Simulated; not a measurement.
# The cost of calculations on ZrPt

The system is a crystal of composition ZrPt. A relaxation of cell and atoms at the r²SCAN level (4 atoms, 14×14×12 k mesh) took 5.5 min, on 2 threads of an Intel Xeon Platinum 8259CL (Cascade Lake).

Starting cell: 4 atoms, space group Cmcm, edges of 5.479, 5.479 and 4.282 Å, angles of 90°, 90° and 143.5°, 19.13 Å³ per atom. Relaxations of cell and atoms, run with an electronic-structure code. Further output: fields on a grid. Settings: a 14×14×12 k mesh; no spin polarisation.

| Method | Basis | Relaxed volume (Å³/atom) | Gap (eV) | Wall time | Hardware |
| --- | --- | --- | --- | --- | --- |
| LDA | PAW, 420 eV | 18.32 | none | 3.2 min | 1 thread, Intel Xeon 6975P-C (Granite Rapids) |
| PBE | PAW, 420 eV | 19.37 | none | 2.9 min | 1 thread, Intel Xeon 6975P-C (Granite Rapids) |
| r²SCAN | PAW, 500 eV | 19.14 | none | 5.5 min | 2 threads, Intel Xeon Platinum 8259CL (Cascade Lake) |

No ratio to PBE is drawn for r²SCAN, since the runs differ in hardware and settings.

The r²SCAN run was launched with `dft run input.yaml --threads 2 --pin off --max-ram 6144MiB --backend cpu --events-out ev --progress --plain --runs-dir out`.

Times are wall-clock times, each measured once on a shared host, where other jobs can slow it. The program was a development build of December 2026, and later builds may differ in speed. Results belong to these settings; their convergence is not shown here.
